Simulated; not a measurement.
# Timings for Na21: PBE, RPA@PBE and more

Na21 has 21 atoms, and is taken here as neutral and with spin multiplicity 2. A run at the RPA@PBE/def2-SVP level (315 basis functions) needed 11 s, on one NVIDIA H100 GPU and 2 threads of an AMD EPYC 7R13 (Zen 3), building on an earlier run. Every run below took under five minutes.

Neighbour distances: Na–Na 3.33 to 4.05 Å. Single points, run with an electronic-structure code. Settings: unrestricted; no search from other starts. Each run used one NVIDIA H100 GPU and 2 threads of an AMD EPYC 7R13 (Zen 3).

| Method | Basis | Energy (hartree) | Correlation energy (hartree) | Wall time | Notes |
| --- | --- | --- | --- | --- | --- |
| PBE | def2-SVP (315 functions) | −3404.72812 | – | 8.5 s | started from an earlier run |
| r²SCAN | def2-TZVP (672 functions) | −3407.70104 | – | 67 s | density fitting; started from an earlier run |
| HF | STO-3G (189 functions) | −3353.31222 | – | 2.5 s |  |
| PBE0 | def2-SVP (315 functions) | −3405.01166 | – | 13 s | started from an earlier run |
| B2PLYP | def2-TZVP (672 functions) | −3406.86072 | – | 36 s | 21 frozen orbitals; density fitting; started from an earlier run |
| MP2 | def2-SVP (315 functions) | −3398.08314 | −0.30045 | 14 s | 21 frozen orbitals; started from an earlier run |
| RPA@PBE | def2-SVP (315 functions) | −3398.49103 | −0.81224 | 11 s | 21 frozen orbitals; started from an earlier run |

No ratio to PBE/def2-SVP is drawn for the higher levels, because of different settings or a start from an earlier run. ⟨S²⟩ of the unrestricted determinant reaches 9.44, against 0.75 for a pure spin state.

The RPA@PBE/def2-SVP run was launched with `dft run in.yaml --threads 2 --pin off --events-out ev --progress --plain --max-ram 31744MiB --backend cuda --devices 0, --max-vram 18GiB`.

Each time is the wall time of a single run on a host shared with other jobs, which makes it rough. Other jobs may have used the GPU too. The times of the program are those of a development build of December 2026. Results belong to these settings; their convergence is not shown here.
